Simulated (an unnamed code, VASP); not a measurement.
# Timings for MnSi: PBE, B3LYP and more

The system is a crystal of composition MnSi. A run at the B3LYP level (2 atoms, 5×5×5 k mesh) finished in 29 s in the unnamed code, on 2 threads of an Arm Neoverse V1.

Cell: 2 atoms, space group F-43m, edges of 3.574 Å, angles of 60°, 16.14 Å³ per atom. Single points with forces and stress, computed with the unnamed code. Settings: spin-polarised.

| Method | Basis | k mesh | Gap (eV) | Pressure (GPa) | Net moment (μB) | Wall time | Hardware | Notes |
| --- | --- | --- | --- | --- | --- | --- | --- | --- |
| PBE | all-electron LAPW | 9×9×9 | none | 19.0 | 2.04 | 15 s | 2 threads, Arm Neoverse V2 | also populations |
| HF | PAW, 420 eV | 5×5×5 | none | 69.4 | 3.00 | 32 s | 1 × NVIDIA H100 + 2 threads, AMD EPYC 7R13 (Zen 3) | also fields on a grid |
| B3LYP | PAW, 420 eV | 5×5×5 | none | 26.5 | 2.33 | 29 s | 2 threads, Arm Neoverse V1 |  |
| HSE06 | PAW, 420 eV | 5×5×5 | none | 32.2 | 2.93 | 49 s | 1 × NVIDIA H100 + 2 threads, AMD EPYC 7R13 (Zen 3) | also bands on a path |
| PBE0 | PAW, 420 eV | 5×5×5 | none | 24.5 | 2.33 | 33 s | 1 × NVIDIA H100 + 2 threads, AMD EPYC 7R13 (Zen 3) |  |

No ratio to PBE is drawn for B3LYP, HSE06 or PBE0, since the runs differ in hardware and settings.

The cell is the same as above. Single points with populations, run with VASP 6.6.1. Settings: plane waves to 520 eV with PAW (Mn_pv, Si); spin-polarised.

| Method | k mesh | Gap (eV) | Pressure (GPa) | Net moment (μB) |
| --- | --- | --- | --- | --- |
| PBE | 9×9×9 | none | 19.0 | 2.03 |
| PBE0 | 5×5×5 | none | 24.4 | 2.33 |

The starting cell is the same as above. Relaxation of cell and atoms, run with the unnamed code. Settings: plane waves to 420 eV with PAW; a 5×5×5 k mesh; spin-polarised. PBE0 took 3.6 min on one NVIDIA H100 GPU and 2 threads of an AMD EPYC 7R13 (Zen 3). Result: relaxed volume 23.10 Å³/atom, no gap, net moment 3.00 μB.

The B3LYP run was launched with `dft run input.yaml --threads 2 --pin off --max-ram 5632MiB --backend cpu --events-out ev --progress --plain --runs-dir out`.

Times are wall-clock times, each measured once on a shared host, where other jobs can slow it. Other jobs may have used the GPU too. The times of the unnamed code are those of a development build of December 2026. With spin, its times can include a search for a lower state. Some runs may not have reached the lowest state. Results belong to these settings; their convergence is not shown here.
